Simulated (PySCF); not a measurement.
# TmNH3Cl3 at 2 levels of theory: results, times and hardware

TmNH3Cl3 has 8 atoms, and is taken here as neutral and with spin multiplicity 1. A run at the ωB97X level (116 basis functions) took 9.9 s in PySCF, on 2 threads of an Arm Neoverse V1, building on an earlier run. Every run below took under a minute.

Neighbour distances: Tm–Cl 2.46 Å, Tm–N 2.41 Å, N–H 1.02 Å. Single points with forces, computed with PySCF 2.14.0. Settings: Tm lcecp-1-SVP with ECP58, Cl def2-SVP, N def2-SVP, H def2-SVP (116 functions); density fitting; 12 f electrons in the core, outside the multiplicity; started from an earlier run. Each run used 2 threads of an Arm Neoverse V1.

| Method | Energy (hartree) | HOMO–LUMO gap (eV) | Dipole (D) | Wall time |
| --- | --- | --- | --- | --- |
| TPSS | −1475.90213 | 5.69 | 5.52 | 10 s |
| ωB97X | −1475.82945 | 11.53 | 5.60 | 9.9 s |

No cost ratio is given, because of a start from an earlier run.

The ωB97X run was launched with `OMP_NUM_THREADS=2 python run.py`.

Times are wall-clock times, each measured once on a shared host, where other jobs can slow it. The results hold for the settings shown, and need not be converged.
